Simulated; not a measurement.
# Timings for Zr2Sn22O48: PBEsol and r²SCAN

The system is a supercell of composition Zr2Sn22O48. A run at the r²SCAN level (72 atoms, 1×1×1 shifted k mesh) needed 5.4 s, on one NVIDIA GB300 GPU and 8 threads of an Arm Neoverse V2. Every run below took under ten seconds.

Cell: 72 atoms, edges of 9.538, 9.538 and 9.636 Å, angles of 90°, 12.18 Å³ per atom. Single point with forces, populations and analysis of states, computed with an electronic-structure code. Settings: plane waves to 500 eV with PAW; a 1×1×1 shifted k mesh; no spin polarisation; symmetry off. r²SCAN took 5.4 s on one NVIDIA GB300 GPU and 8 threads of an Arm Neoverse V2. Result: gap 3.14 eV, largest force 0.247 eV/Å.

Starting cell: 72 atoms, edges of 9.538, 9.538 and 9.636 Å, angles of 90°, 12.18 Å³ per atom. Its atoms' positions may differ from those above. Relaxation of the atoms, run with an electronic-structure code. Further output: populations. Settings: plane waves to 420 eV with PAW; a 1×1×1 shifted k mesh; no spin polarisation; symmetry off. PBEsol took 5.2 s on one NVIDIA GB300 GPU and 8 threads of an Arm Neoverse V2. Result: gap 2.46 eV.

The r²SCAN run was launched with `dft run in.yaml --threads 8 --pin off --max-ram 118750MiB --runs-dir r --events-out ev --progress --plain --backend cuda --devices 0,`.

Times are wall-clock times, each measured once on a host shared with other jobs, which makes it rough. Other jobs may have used the GPU too. The program was a development build of December 2026, and later builds may differ in speed. Gaps lie between the cell's highest filled and lowest empty level on the k mesh. The results hold for the settings shown, and need not be converged.
